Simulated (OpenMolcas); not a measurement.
# What KT3 and B3LYP cost for GeH3Te

GeH3Te (SMILES [GeH3][Te]) has 5 atoms, and is taken here as neutral and with spin multiplicity 2. A run at the B3LYP/def2-TZVP level (116 basis functions) needed 67 s in OpenMolcas, on 1 thread of an Arm Neoverse V1. Every run below took under five minutes.

Neighbour distances: Ge–Te 2.48 Å, Ge–H 1.50 Å. Single points with forces, computed with OpenMolcas 26.06. Settings: unrestricted. Each run used 1 thread of an Arm Neoverse V1.

| Method | Basis | Energy (hartree) | Dipole (D) | Wall time | Notes |
| --- | --- | --- | --- | --- | --- |
| KT3 | ANO-R1 (97 functions) | −8920.57942 | 0.18 | 95 s | sfX2C |
| HF | 3-21G (59 functions) | −8649.76321 | 0.93 | 39 s |  |
| B3LYP | def2-TZVP (116 functions) | −2346.95978 | 0.27 | 67 s | core potential |
| PBE0 | def2-SVP (73 functions) | −2346.29441 | 0.39 | 24 s | core potential |

No ratio to KT3/ANO-R1 is drawn for B3LYP/def2-TZVP or PBE0/def2-SVP, since the runs differ in settings.

The B3LYP/def2-TZVP run was launched with `pymolcas calc.inp > calc.log`.

Each time is the wall time of a single run on a host shared with other jobs, which makes it rough. The results hold for the settings shown, and need not be converged.
